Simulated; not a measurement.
How long does CCSD(T) take for C2H9AlOSi?

C2H9AlOSi (SMILES C[SiH](C)[AlH][OH]) has 14 atoms, and is taken here as neutral and with spin multiplicity 1. A run at the CCSD(T)/def2-TZVPP level (303 basis functions) took 6.2 min, on 4 threads of an Intel Xeon Platinum 8488C (Sapphire Rapids). Every run below took under ten minutes.

Neighbour distances include: Al–Si 2.46 Å, Al–O 1.70 Å, Si–C 1.88 to 1.89 Å, Si–H 1.50 Å. Single points, run with an electronic-structure code. Each run used 4 threads of an Intel Xeon Platinum 8488C (Sapphire Rapids).

Method     Basis                       Energy (hartree)  Correlation energy (hartree)  HOMO–LUMO gap (eV)  Dipole (D)  Wall time  Notes
LDA        def2-TZVPP (303 functions)  −685.37871        –                             3.83                –           1.2 s
revPBE-D4  def2-TZVPP (303 functions)  −688.78818        –                             4.05                –           1.9 s
B97M-V     def2-TZVPP (303 functions)  −688.77629        –                             4.32                –           6.5 s
r²SCAN-D4  def2-TZVPP (303 functions)  −688.78564        –                             4.44                0.64        3.7 s      also forces
BHLYP-D4   def2-TZVPP (303 functions)  −688.85144        –                             7.61                –           2.9 s
HSE06-D4   def2-TZVPP (303 functions)  −688.49225        –                             5.05                –           3.3 s
PBE0-D4    def2-TZVPP (303 functions)  −688.51451        –                             5.81                –           2.8 s
PBE-QIDH   def2-TZVPP (303 functions)  −688.31345        –                             –                   –           5.5 s      13 frozen orbitals
MP2        def2-QZVPP (581 functions)  −687.72895        −0.86199                      –                   –           24 s       13 frozen orbitals
RPA@PBE    def2-TZVPP (303 functions)  −688.16568        −1.38251                      –                   –           8.5 s      13 frozen orbitals
CCSD(T)    def2-TZVPP (303 functions)  −687.73576        −0.89246                      –                   –           6.2 min    13 frozen orbitals

On like hardware and at like settings, PBE-QIDH/def2-TZVPP took about 4.4 times as long as LDA/def2-TZVPP, RPA@PBE/def2-TZVPP about 6.8 times and CCSD(T)/def2-TZVPP about 300 times. No ratio to LDA/def2-TZVPP is drawn for r²SCAN-D4/def2-TZVPP or MP2/def2-QZVPP, since the runs differ in settings.

The CCSD(T)/def2-TZVPP run was launched with:
    dft run in.yaml --threads 4 --pin off --events-out ev --progress --plain --max-ram 10444MiB

Times are wall-clock times, each measured once on a shared host, where other jobs can slow it. The times of the program are those of a development build of December 2026. Unless noted, its times include a search for a lower state from other starts. The results hold for the settings shown, and need not be converged.
